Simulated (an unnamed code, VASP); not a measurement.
# The cost of calculations on Cu2O

The system is a crystal of composition Cu2O. A run at the HSE06 level (3 atoms, 6×6×6 k mesh) finished in 73 s in the unnamed code, on 2 threads of an Arm Neoverse V1.

Cell: 3 atoms, space group Fm-3m, edges of 3.601 Å, angles of 60°, 11.01 Å³ per atom. Single points with forces and stress, run with the unnamed code. Settings: no spin polarisation.

| Method | Basis | k mesh | Gap (eV) | Pressure (GPa) | Wall time | Hardware | Notes |
| --- | --- | --- | --- | --- | --- | --- | --- |
| PBE | PAW, 420 eV | 6×6×6 | none | 5.9 | 0.52 s | 4 threads, Arm Neoverse V1 |  |
| r²SCAN | PAW, 500 eV | 8×8×8 | none | 0.0 | 3.5 s | 2 threads, Arm Neoverse V1 | also bands on a path |
| HSE06 | PAW, 420 eV | 6×6×6 | none | 2.2 | 73 s | 2 threads, Arm Neoverse V1 | also bands on a path |
| PBE0 | PAW, 420 eV | 6×6×6 | none | 2.1 | 36 s | 2 threads, Arm Neoverse V1 |  |

No ratio to PBE is drawn for r²SCAN, HSE06 or PBE0, since the runs differ in hardware or settings.

The cell is the same as above. Single points, run with VASP 6.6.1. Settings: no spin polarisation.

| Method | Basis | k mesh | Gap (eV) | Pressure (GPa) |
| --- | --- | --- | --- | --- |
| PBE | PAW (Cu, O), 600 eV | 6×6×6 | none | 6.2 |
| r²SCAN | PAW (Cu, O), 520 eV | 6×6×6 | none | 0.5 |
| HSE06 | PAW (Cu, O), 520 eV | 4×4×4 | none | 2.7 |

The starting cell is the same as above. Relaxation of cell and atoms, run with the unnamed code. Settings: plane waves to 420 eV with PAW; a 6×6×6 k mesh; no spin polarisation. HSE06 took 2.1 min on 2 threads of an Arm Neoverse V1. Result: relaxed volume 11.20 Å³/atom, no gap.

Starting cell: 3 atoms, space group Fm-3m, edges of 3.655 Å, angles of 60°, 11.51 Å³ per atom. Relaxations of cell and atoms, run with the unnamed code. Settings: an 8×8×8 k mesh; no spin polarisation. Hardware for each run: 2 threads of an Arm Neoverse V1.

| Method | Basis | Relaxed volume (Å³/atom) | Gap (eV) | Wall time |
| --- | --- | --- | --- | --- |
| PBEsol | PAW, 420 eV | 10.84 | none | 6.4 s |
| r²SCAN | PAW, 500 eV | 11.01 | none | 12 s |

No cost ratio is given, since the runs differ in settings.

The HSE06 (unnamed code, single point) run was launched with `dft run input.yaml --threads 2 --pin off --max-ram 2211MiB --backend cpu --events-out ev --progress --plain --runs-dir out`.

Times are wall-clock times, each measured once on a shared host, where other jobs can slow it. The times of the unnamed code are those of a development build of December 2026. The 4×4×4 mesh is coarse. Results belong to these settings; their convergence is not shown here.
